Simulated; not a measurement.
# C2H2OS: results and run times by method

C2H2OS has 6 atoms, and is taken here as neutral and with spin multiplicity 1. A run at the CCSD(T)/def2-TZVPP level (163 basis functions) finished in 24 s, on 2 threads of an AMD EPYC 7R13 (Zen 3). Every run below took under a minute.

Neighbour distances: C–S 1.57 Å, C–C 1.30 Å, O–H 0.96 Å. No bond of normal length joins C2S and H2O, which come within 2.47 Å. Single points, run with an electronic-structure code. Settings: def2-TZVPP (163 functions). Each run used 2 threads of an AMD EPYC 7R13 (Zen 3).
- PBE-D4: 2.0 s; energy −550.37029 hartree
- r²SCAN-D4: 3.6 s; energy −550.59668 hartree
- B3LYP-D4: 2.0 s; energy −550.73770 hartree
- PBE0-D4: 2.0 s; energy −550.39050 hartree, HOMO–LUMO gap 1.94 eV
- ωB97M-V: 11 s; energy −550.63693 hartree
- CCSD(T) (8 frozen orbitals): 24 s; energy −549.94024 hartree, correlation energy −0.77055 hartree

On like hardware and at like settings, r²SCAN-D4 took about 1.8 times as long as PBE-D4, ωB97M-V about 5.5 times and CCSD(T) about 12 times.

The CCSD(T) run was launched with `dft run in.yaml --threads 2 --pin off --events-out ev --progress --plain --max-ram 4352MiB`.

Each time is the wall time of a single run on a host shared with other jobs, which makes it rough. The times of the program are those of a development build of December 2026. Unless noted, its times include a search for a lower state from other starts. The results hold for the settings shown, and need not be converged.
